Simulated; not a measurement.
# The cost of calculations on CHClNSi

CHClNSi has 5 atoms, and is taken here as neutral and with spin multiplicity 2. A run at the CCSD(T)/def2-SVP level (69 basis functions) took 6.6 s, on 1 thread of an Arm Neoverse V1. Every run below took under a minute.

Neighbour distances include: Si–Cl 2.05 Å, Si–N 1.86 Å, Si–C 2.03 Å, C–N 1.21 Å. Single points, run with an electronic-structure code. Settings: def2-SVP (69 functions); unrestricted. Each one ran with 1 thread of an Arm Neoverse V1.

| Method | Energy (hartree) | Correlation energy (hartree) | Wall time | Notes |
| --- | --- | --- | --- | --- |
| BLYP | −842.76429 | – | 2.3 s |  |
| PBE | −842.34729 | – | 2.2 s |  |
| r²SCAN | −842.68873 | – | 6.3 s |  |
| HF | −840.98821 | – | 0.97 s |  |
| B3LYP | −842.82288 | – | 3.3 s |  |
| PBE0-D4 | −842.41411 | – | 3.3 s |  |
| ωB97M-V | −842.72851 | – | 14 s |  |
| B2PLYP | −842.42831 | – | 3.6 s | 12 frozen orbitals |
| MP2 | −841.46877 | −0.48057 | 1.0 s | 12 frozen orbitals |
| RPA@PBE | −841.73009 | −0.78171 | 3.6 s | 12 frozen orbitals |
| CCSD(T) | −841.51846 | −0.53025 | 6.6 s | 12 frozen orbitals |

No ratio to PBE is drawn for the higher levels, because of different settings or searches for a lower state. MP2 gives 91 % of the correlation energy of CCSD(T).

The CCSD(T) run was launched with `dft run in.yaml --threads 1 --pin off --max-ram 3480MiB --events-out events.jsonl --progress --plain --runs-dir runs`.

Times are wall-clock times, each measured once on a shared host, where other jobs can slow it. The times of the program are those of a development build of December 2026. Unless noted, its times include a search for a lower state from other starts. The results hold for the settings shown, and need not be converged.
